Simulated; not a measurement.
# The cost of calculations on HfH2O2Cl2

HfH2O2Cl2 has 7 atoms, and is taken here with a charge of −1 and with spin multiplicity 2. A run at the PBE0/def2-TZVPD level (233 basis functions) finished in 13 s, on 2 threads of an Arm Neoverse V1. Every run below took under a minute.

Neighbour distances: Hf–Cl 2.50 Å, Hf–O 1.99 Å, O–H 0.96 Å. Single points, computed with an electronic-structure code. Settings: def2-SVP (106 functions); unrestricted; core potential. Each run used 1 thread of an Intel Xeon Platinum 8259CL (Cascade Lake).

| Method | Energy (hartree) | Wall time |
| --- | --- | --- |
| PBE | −1119.45502 | 9.6 s |
| HF | −1117.26377 | 4.8 s |

No cost ratio is given, because of searches for a lower state.

Another geometry was used too. Neighbour distances: Hf–Cl 2.36 Å, Hf–O 1.90 Å, O–H 0.96 Å. Single point, run with an electronic-structure code. Settings: def2-TZVPD (233 functions); unrestricted; no search from other starts; core potential. PBE0 took 13 s on 2 threads of an Arm Neoverse V1. Result: energy −1119.99126 hartree.

The PBE0/def2-TZVPD run was launched with `dft run input.yaml --threads 2 --pin off --max-ram 5220MiB --events-out events.jsonl --progress --plain --runs-dir runs`.

Each time is the wall time of a single run on a shared host, where other jobs can slow it. The program was a development build of December 2026, and later builds may differ in speed. Unless noted, its times include a search for a lower state from other starts. The results hold for the settings shown, and need not be converged.
